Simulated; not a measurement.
# C6H9Br: results and run times by method

C6H9Br (SMILES C=CC=C(Br)CC) has 16 atoms, and is taken here as neutral and with spin multiplicity 1. A run at the r²SCAN-D4/def2-SVP level (161 basis functions) needed 2.3 s, on 4 threads of an Arm Neoverse V1.

Neighbour distances: C–Br 1.91 Å, C–C 1.33 to 1.53 Å, C–H 1.08 to 1.09 Å. Single points, computed with an electronic-structure code. Hardware for each run: 4 threads of an Arm Neoverse V1.

| Method | Basis | Energy (hartree) | Wall time | Notes |
| --- | --- | --- | --- | --- |
| r²SCAN-D4 | def2-SVP (161 functions) | −2807.54235 | 2.3 s | no search from other starts |
| HF | STO-3G (57 functions) | −2774.27851 | 0.26 s |  |

No ratio is drawn from the two times, since the runs differ in settings.

The r²SCAN-D4/def2-SVP run was launched with `dft run input.yaml --threads 4 --pin off --max-ram 7830MiB --events-out events.jsonl --progress --plain --runs-dir runs`.

Times are wall-clock times, each measured once on a shared host, where other jobs can slow it. The program was a development build of December 2026, and later builds may differ in speed. Unless noted, its times include a search for a lower state from other starts. The results hold for the settings shown, and need not be converged.
